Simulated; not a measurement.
How long does CCSD(T) take for Al2O3?

Al2O3 has 5 atoms, and is taken here with a charge of −1 and with spin multiplicity 2. A run at the CCSD(T)/def2-TZVPPD level (216 basis functions) took 13 min, on 4 threads of an Arm Neoverse V1, building on an earlier run.

Neighbour distances: Al–Al 2.49 Å, Al–O 1.66 to 1.85 Å. Single points, run with an electronic-structure code. Settings: unrestricted; no search from other starts; started from an earlier run. Each one ran with 4 threads of an Arm Neoverse V1.

Method     Basis                        Energy (hartree)  Correlation energy (hartree)  Wall time  Notes
LDA        def2-TZVPD (206 functions)   −707.20257        –                             3.5 s
PBE-D4     def2-TZVPD (206 functions)   −710.38298        –                             7.5 s      also forces
r²SCAN-D4  def2-TZVPD (206 functions)   −710.71881        –                             7.0 s
PBE0-D4    def2-TZVPD (206 functions)   −710.39988        –                             4.7 s
ωB97X-V    def2-TZVPD (206 functions)   −710.70100        –                             10 s
B2PLYP     def2-TZVPD (206 functions)   −710.51308        –                             6.0 s      13 frozen orbitals
MP2        def2-TZVPD (206 functions)   −709.59899        −0.87331                      3.2 s      13 frozen orbitals
CCSD(T)    def2-TZVPPD (216 functions)  −709.62609        −0.90003                      13 min     13 frozen orbitals

No ratio to PBE-D4/def2-TZVPD is drawn for the higher levels, since the runs differ in settings.

Neighbour distances at the start: Al–Al 2.49 Å, Al–O 1.66 to 1.85 Å. Geometry optimisations, run with an electronic-structure code. Settings: unrestricted.

Method     Basis                        Energy (hartree)  Wall time  Hardware
PBE-D4     def2-SVPD (117 functions)    −709.95100        49 s       2 threads, Arm Neoverse N1
r²SCAN-D4  def2-TZVPPD (216 functions)  −710.72215        78 s       4 threads, Intel Xeon at 2.5 GHz (Skylake/Cascade Lake)
B3LYP-D4   def2-TZVPPD (216 functions)  −710.92317        78 s       4 threads, Intel Xeon at 2.5 GHz (Skylake/Cascade Lake)

No ratio to PBE-D4/def2-SVPD is drawn for r²SCAN-D4/def2-TZVPPD or B3LYP-D4/def2-TZVPPD, since the runs differ in hardware and settings.

The CCSD(T)/def2-TZVPPD run was launched with:
    dft run in.yaml --threads 4 --pin off --events-out ev --progress --plain --max-ram 4787MiB

Each time is the wall time of a single run on a shared host, where other jobs can slow it. The program was a development build of December 2026, and later builds may differ in speed. Unless noted, its times include a search for a lower state from other starts. Results belong to these settings; their convergence is not shown here.
